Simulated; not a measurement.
# The cost of calculations on C4H6F2O3

C4H6F2O3 (SMILES CC1OC(F)OC(F)O1) has 15 atoms, and is taken here as neutral and with spin multiplicity 1. A run at the CCSD(T)/def2-SVP level (156 basis functions) took 75 s, on 4 threads of an Arm Neoverse V2.

Neighbour distances: C–F 1.37 Å, C–O 1.37 to 1.42 Å, C–C 1.50 Å, C–H 1.10 Å. Single points, computed with an electronic-structure code. Each run used 4 threads of an Arm Neoverse V2.

| Method | Basis | Energy (hartree) | Correlation energy (hartree) | Wall time | Notes |
| --- | --- | --- | --- | --- | --- |
| MP2 | def2-TZVPP (363 functions) | −580.53337 | −1.84742 | 12 s | 9 frozen orbitals |
| CCSD(T) | def2-SVP (156 functions) | −579.52301 | −1.53205 | 75 s | 9 frozen orbitals |

No cost ratio is given, since the runs differ in settings.

Another geometry was used too. Neighbour distances: C–F 1.36 to 1.37 Å, C–O 1.36 to 1.43 Å, C–C 1.53 Å, C–H 1.09 to 1.11 Å. Single point, computed with an electronic-structure code. Settings: def2-SVP (156 functions); no search from other starts. r²SCAN-D4 took 2.2 s on 4 threads of an Arm Neoverse V2. Result: energy −580.66904 hartree.

The CCSD(T)/def2-SVP run was launched with `dft run input.yaml --threads 4 --pin off --max-ram 7830MiB --events-out events.jsonl --progress --plain --runs-dir runs`.

Each time is the wall time of a single run on a host shared with other jobs, which makes it rough. The program was a development build of December 2026, and later builds may differ in speed. Unless noted, its times include a search for a lower state from other starts. The results hold for the settings shown, and need not be converged.
